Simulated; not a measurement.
# How long does CCSD(T) take for CrF2?

CrF2 has 3 atoms, and is taken here with a charge of −1 and with spin multiplicity 6, which need not be its ground state. A run at the CCSD(T)/def2-TZVPD level (128 basis functions) needed 17 s, on 2 threads of an Arm Neoverse V2, building on an earlier run. Every run below took under a minute.

Neighbour distances: Cr–F 1.78 Å. Single points, computed with an electronic-structure code. Settings: def2-TZVPD (128 functions); unrestricted. Hardware for each run: 2 threads of an Arm Neoverse V2.

| Method | Energy (hartree) | Correlation energy (hartree) | Wall time | Notes |
| --- | --- | --- | --- | --- |
| PBE-D4 | −1243.96455 | – | 1.9 s | no search from other starts; started from an earlier run |
| r²SCAN-D4 | −1244.28021 | – | 4.8 s | no search from other starts; started from an earlier run |
| PBE0-D4 | −1243.97600 | – | 2.8 s |  |
| CCSD(T) | −1243.32467 | −0.90264 | 17 s | 7 frozen orbitals; no search from other starts; started from an earlier run |

No ratio to PBE-D4 is drawn for r²SCAN-D4, PBE0-D4 or CCSD(T), because of different settings or a start from an earlier run. The highest filled level lies above zero in at least one run, where the extra charge is then held only by the finite basis.

The CCSD(T) run was launched with `dft run in.yaml --threads 2 --pin off --events-out ev --progress --plain --max-ram 4352MiB`.

Each time is the wall time of a single run on a shared host, where other jobs can slow it. The program was a development build of December 2026, and later builds may differ in speed. Unless noted, its times include a search for a lower state from other starts. Results belong to these settings; their convergence is not shown here.
